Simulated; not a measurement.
# What r²SCAN and CCSD(T) cost for C5H4O2Se

C5H4O2Se (SMILES O=COc1cc[se]c1) has 12 atoms, and is taken here as neutral and with spin multiplicity 1. A run at the CCSD(T)/def2-SVP level (150 basis functions) needed 54 s, on 4 threads of an Arm Neoverse V1.

Neighbour distances: C–Se 1.87 Å, C–O 1.20 to 1.39 Å, C–C 1.36 to 1.44 Å, C–H 1.08 to 1.11 Å. Single points, computed with an electronic-structure code. Each one ran with 4 threads of an Arm Neoverse V1.

| Method | Basis | Energy (hartree) | Correlation energy (hartree) | Wall time | Notes |
| --- | --- | --- | --- | --- | --- |
| MP2 | def2-TZVPP (321 functions) | −2742.85661 | −1.51777 | 13 s | 16 frozen orbitals |
| CCSD(T) | def2-SVP (150 functions) | −2741.96348 | −1.31948 | 54 s | 16 frozen orbitals |

No ratio is drawn from the two times, since the runs differ in settings.

Another geometry was used too. Neighbour distances: C–Se 1.85 Å, C–O 1.19 to 1.38 Å, C–C 1.35 to 1.42 Å, C–H 1.07 to 1.10 Å. Single point, computed with an electronic-structure code. Settings: def2-SVP (150 functions); no search from other starts. r²SCAN-D4 took 2.5 s on 4 threads of an Arm Neoverse V1. Result: energy −2744.18253 hartree.

The CCSD(T)/def2-SVP run was launched with `dft run input.yaml --threads 4 --pin off --max-ram 7830MiB --events-out events.jsonl --progress --plain --runs-dir runs`.

Times are wall-clock times, each measured once on a host shared with other jobs, which makes it rough. The times of the program are those of a development build of December 2026. Unless noted, its times include a search for a lower state from other starts. Results belong to these settings; their convergence is not shown here.
